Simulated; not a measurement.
# The cost of calculations on C2H4AlN

C2H4AlN (SMILES C=C=[N][AlH2]) has 8 atoms, and is taken here as neutral and with spin multiplicity 1. A run at the CCSD(T)/def2-TZVPP level (191 basis functions) needed 38 s, on 2 threads of an Arm Neoverse V2.

Neighbour distances include: Al–N 1.77 Å, C–N 1.20 Å, C–C 1.31 Å, Al–H 1.58 Å. Single points, run with an electronic-structure code.

| Method | Basis | Energy (hartree) | Correlation energy (hartree) | HOMO–LUMO gap (eV) | Wall time | Hardware | Notes |
| --- | --- | --- | --- | --- | --- | --- | --- |
| BLYP-D4 | def2-TZVPP (191 functions) | −375.80980 | – | 3.09 | 1.5 s | 2 threads, Arm Neoverse V2 |  |
| revPBE-D4 | def2-TZVPP (191 functions) | −375.76113 | – | 3.14 | 1.6 s | 2 threads, Arm Neoverse V2 |  |
| B97M-V | def2-TZVPP (191 functions) | −375.77897 | – | 3.43 | 7.0 s | 2 threads, Arm Neoverse V2 |  |
| r²SCAN-D4 | def2-TZVPP (191 functions) | −375.73069 | – | – | 3.1 s | 2 threads, Intel Xeon Platinum 8259CL (Cascade Lake) |  |
| CAM-B3LYP-D4 | def2-TZVPP (191 functions) | −375.77638 | – | 7.00 | 2.9 s | 2 threads, Arm Neoverse V2 |  |
| HSE06-D4 | def2-TZVPP (191 functions) | −375.54561 | – | 4.11 | 2.5 s | 2 threads, Arm Neoverse V2 |  |
| PBE0-D4 | def2-TZVPP (191 functions) | −375.55920 | – | 4.86 | 2.1 s | 2 threads, Arm Neoverse V2 |  |
| B2PLYP | def2-TZVPP (191 functions) | −375.60751 | – | – | 4.3 s | 2 threads, Arm Neoverse V2 | 8 frozen orbitals |
| MP2 | def2-QZVPP (361 functions) | −375.11025 | −0.62220 | – | 12 s | 2 threads, Arm Neoverse V2 | 8 frozen orbitals |
| RPA@PBE | def2-TZVPP (191 functions) | −375.40134 | −0.97331 | – | 4.5 s | 2 threads, Arm Neoverse V2 | 8 frozen orbitals |
| CCSD(T) | def2-TZVPP (191 functions) | −375.11313 | −0.63806 | – | 38 s | 2 threads, Arm Neoverse V2 | 8 frozen orbitals |

On like hardware and at like settings, B2PLYP/def2-TZVPP took about 2.9 times as long as BLYP-D4/def2-TZVPP, RPA@PBE/def2-TZVPP about 3.0 times and CCSD(T)/def2-TZVPP about 25 times. No ratio to BLYP-D4/def2-TZVPP is drawn for r²SCAN-D4/def2-TZVPP or MP2/def2-QZVPP, since the runs differ in hardware or settings.

The CCSD(T)/def2-TZVPP run was launched with `dft run in.yaml --threads 2 --pin off --events-out ev --progress --plain --max-ram 4352MiB`.

Each time is the wall time of a single run on a host shared with other jobs, which makes it rough. The times of the program are those of a development build of December 2026. Unless noted, its times include a search for a lower state from other starts. Results belong to these settings; their convergence is not shown here.
